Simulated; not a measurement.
# What HF and r²SCAN cost for BSiPH4F

BSiPH4F (SMILES [BH3-][Si+]=[PH+]F) has 8 atoms, and is taken here with a charge of +1 and with spin multiplicity 1. A run at the r²SCAN-D4/def2-SVP level (84 basis functions) finished in 0.60 s, on 2 threads of an Intel Xeon 6975P-C (Granite Rapids). Every run below took under ten seconds.

Neighbour distances include: Si–P 2.28 Å, P–F 1.64 Å, B–Si 1.90 Å, P–H 1.43 Å. Single points, computed with an electronic-structure code. Each one ran with 2 threads of an Intel Xeon 6975P-C (Granite Rapids).
- r²SCAN-D4 (def2-SVP, 84 functions; no search from other starts): 0.60 s; energy −757.13424 hartree, HOMO–LUMO gap 2.47 eV
- HF (STO-3G, 32 functions): 0.10 s; energy −746.94494 hartree

No cost ratio is given, since the runs differ in settings.

The r²SCAN-D4/def2-SVP run was launched with `dft run input.yaml --threads 2 --pin off --max-ram 4350MiB --events-out events.jsonl --progress --plain --runs-dir runs`.

Each time is the wall time of a single run on a shared host, where other jobs can slow it. The program was a development build of December 2026, and later builds may differ in speed. Unless noted, its times include a search for a lower state from other starts. Results belong to these settings; their convergence is not shown here.
